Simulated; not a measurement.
# How long does CCSD(T) take for C5H9NO?

C5H9NO (SMILES C=CCC=C(N)O) has 16 atoms, and is taken here as neutral and with spin multiplicity 1. A run at the CCSD(T)/def2-SVP level (143 basis functions) needed 65 s, on 2 threads of an Arm Neoverse V2. Every run below took under five minutes.

Neighbour distances include: C–O 1.36 Å, C–N 1.38 Å, C–C 1.34 to 1.51 Å, O–H 0.97 Å. Single points, run with an electronic-structure code. Hardware for each run: 2 threads of an Arm Neoverse V2.
- MP2 (def2-TZVPP, 343 functions; 7 frozen orbitals): 17 s; energy −325.24839 hartree, correlation energy −1.27084 hartree
- CCSD(T) (def2-SVP, 143 functions; 7 frozen orbitals): 65 s; energy −324.73473 hartree, correlation energy −1.12769 hartree

No ratio is drawn from the two times, since the runs differ in settings.

Another geometry was used too. Neighbour distances include: C–O 1.36 Å, C–N 1.39 Å, C–C 1.32 to 1.51 Å, O–H 0.96 Å. Single point, computed with an electronic-structure code. Settings: def2-SVP (143 functions); no search from other starts. r²SCAN-D4 took 3.9 s on 2 threads of an Arm Neoverse V2. Result: energy −325.45380 hartree, HOMO–LUMO gap 4.14 eV.

The CCSD(T)/def2-SVP run was launched with `dft run input.yaml --threads 2 --pin off --max-ram 5220MiB --events-out events.jsonl --progress --plain --runs-dir runs`.

Each time is the wall time of a single run on a host shared with other jobs, which makes it rough. The program was a development build of December 2026, and later builds may differ in speed. Unless noted, its times include a search for a lower state from other starts. Results belong to these settings; their convergence is not shown here.
